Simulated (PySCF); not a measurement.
# What mPW1PW91 and PBE0 cost for C6H7O3P

C6H7O3P (SMILES COC(=O)c1ocpc1C) has 17 atoms, and is taken here as neutral and with spin multiplicity 1. An NMR calculation at the PBE0/pcSseg-1 level (212 basis functions) finished in 36 s in PySCF, on 1 thread of an Arm Neoverse V2.

Neighbour distances: C–P 1.71 to 1.79 Å, C–O 1.21 to 1.42 Å, C–C 1.37 to 1.49 Å, C–H 1.09 to 1.10 Å. NMR calculations, computed with PySCF 2.14.0 (with in-house routines). Settings: pcSseg-1 (212 functions); density fitting. Each run used 1 thread of an Arm Neoverse V2.

| Method | Mean C shielding (ppm) | Mean H shielding (ppm) | HOMO–LUMO gap (eV) | Wall time | Notes |
| --- | --- | --- | --- | --- | --- |
| PBE0 | 61.2 | 27.07 | 5.67 | 36 s | continuum solvent, dimethylsulfoxide |
| mPW1PW91 | 61.2 | 27.27 | 5.69 | 35 s |  |

No ratio is drawn from the two times, since the runs differ in settings.

Each time is the wall time of a single run on a shared host, where other jobs can slow it. The results hold for the settings shown, and need not be converged.
